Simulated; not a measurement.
# How long does r²SCAN take for C6H10F?

C6H10F (SMILES C[C+](C)C1CC1F) has 17 atoms, and is taken here with a charge of +1 and with spin multiplicity 1. A run at the r²SCAN-D4/def2-SVP level (148 basis functions) needed 3.9 s, on 2 threads of an Intel Xeon at 2.7 GHz. Every run below took under ten seconds.

Neighbour distances: C–F 1.33 Å, C–C 1.41 to 1.58 Å, C–H 1.08 to 1.10 Å. Single points, computed with an electronic-structure code. Each one ran with 2 threads of an Intel Xeon at 2.7 GHz.

| Method | Basis | Energy (hartree) | HOMO–LUMO gap (eV) | Wall time | Notes |
| --- | --- | --- | --- | --- | --- |
| r²SCAN-D4 | def2-SVP (148 functions) | −333.74902 | 4.04 | 3.9 s | no search from other starts |
| HF | STO-3G (45 functions) | −328.04233 | – | 0.61 s |  |

No cost ratio is given, since the runs differ in settings.

The r²SCAN-D4/def2-SVP run was launched with `dft run input.yaml --threads 2 --pin off --max-ram 5220MiB --events-out events.jsonl --progress --plain --runs-dir runs`.

Times are wall-clock times, each measured once on a host shared with other jobs, which makes it rough. The times of the program are those of a development build of December 2026. Unless noted, its times include a search for a lower state from other starts. The results hold for the settings shown, and need not be converged.
